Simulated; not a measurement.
# The cost of calculations on C3H6B2

C3H6B2 (SMILES CBC1=CB1) has 11 atoms, and is taken here as neutral and with spin multiplicity 1. A run at the CCSD(T)/def2-TZVPP level (239 basis functions) took 5.3 min, on 2 threads of an AMD EPYC 7B13 (Zen 3).

Neighbour distances: C–C 1.36 Å, B–C 1.44 to 1.56 Å, C–H 1.08 to 1.10 Å, B–H 1.18 to 1.20 Å. Single points, computed with an electronic-structure code. Each run used 2 threads of an AMD EPYC 7B13 (Zen 3).

| Method | Basis | Energy (hartree) | Correlation energy (hartree) | HOMO–LUMO gap (eV) | Dipole (D) | Wall time | Notes |
| --- | --- | --- | --- | --- | --- | --- | --- |
| BLYP-D4 | def2-TZVPP (239 functions) | −167.56158 | – | 4.72 | – | 2.5 s |  |
| revPBE-D4 | def2-TZVPP (239 functions) | −167.60619 | – | 4.72 | – | 2.3 s |  |
| B97M-V | def2-TZVPP (239 functions) | −167.66612 | – | 5.31 | – | 8.5 s |  |
| r²SCAN-D4 | def2-TZVPP (239 functions) | −167.52420 | – | 5.27 | 0.97 | 4.9 s | also forces |
| HSE06-D4 | def2-TZVPP (239 functions) | −167.40555 | – | 6.10 | – | 3.2 s |  |
| LC-ωPBE | def2-TZVPP (239 functions) | −167.50072 | – | 11.88 | – | 3.0 s |  |
| PBE0-D4 | def2-TZVPP (239 functions) | −167.41708 | – | 6.88 | – | 3.0 s |  |
| B2PLYP | def2-TZVPP (239 functions) | −167.46741 | – | – | – | 6.0 s | 5 frozen orbitals |
| MP2 | def2-QZVPP (465 functions) | −167.19727 | −0.71165 | – | – | 25 s | 5 frozen orbitals |
| RPA@PBE | def2-TZVPP (239 functions) | −167.57838 | −1.14418 | – | – | 6.0 s | 5 frozen orbitals |
| CCSD(T) | def2-TZVPP (239 functions) | −167.22143 | −0.74326 | – | – | 5.3 min | 5 frozen orbitals |

On like hardware and at like settings, B2PLYP/def2-TZVPP took about 2.4 times as long as BLYP-D4/def2-TZVPP, RPA@PBE/def2-TZVPP about 2.4 times and CCSD(T)/def2-TZVPP about 130 times. No ratio to BLYP-D4/def2-TZVPP is drawn for r²SCAN-D4/def2-TZVPP or MP2/def2-QZVPP, since the runs differ in settings.

The CCSD(T)/def2-TZVPP run was launched with `dft run in.yaml --threads 2 --pin off --events-out ev --progress --plain --max-ram 4352MiB`.

Each time is the wall time of a single run on a shared host, where other jobs can slow it. The program was a development build of December 2026, and later builds may differ in speed. Unless noted, its times include a search for a lower state from other starts. Results belong to these settings; their convergence is not shown here.
